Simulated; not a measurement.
# Timings for LiCl3: PBE and r²SCAN

The system is a crystal of composition LiCl3. A run at the r²SCAN level (8 atoms, 12×12×6 k mesh) took 24 s, on 1 thread of an Intel Xeon Platinum 8488C (Sapphire Rapids). Every run below took under five minutes.

Starting cell: 8 atoms, space group P6_3/mmc, edges of 6.400, 6.400 and 5.137 Å, angles of 90°, 90° and 120°, 22.78 Å³ per atom. Relaxation of cell and atoms, computed with an electronic-structure code. Settings: plane waves to 420 eV with PAW; a 6×6×8 k mesh; no spin polarisation. PBE took 3.2 min on 1 thread of an Arm Neoverse V1. Result: relaxed volume 25.35 Å³/atom, no gap.

Another cell: 8 atoms, space group P6_3/mmc, edges of 5.444, 5.444 and 5.733 Å, angles of 90°, 90° and 120°, 18.39 Å³ per atom. Single point with forces and stress, run with an electronic-structure code. Settings: plane waves to 500 eV with PAW; a 12×12×6 k mesh; no spin polarisation. r²SCAN took 24 s on 1 thread of an Intel Xeon Platinum 8488C (Sapphire Rapids). Result: no gap, pressure 6.2 GPa, largest force 0.146 eV/Å.

The r²SCAN run was launched with `dft run input.yaml --threads 1 --pin off --max-ram 2560MiB --backend cpu --events-out ev --progress --plain --runs-dir out`.

Each time is the wall time of a single run on a host shared with other jobs, which makes it rough. The program was a development build of December 2026, and later builds may differ in speed. Results belong to these settings; their convergence is not shown here.
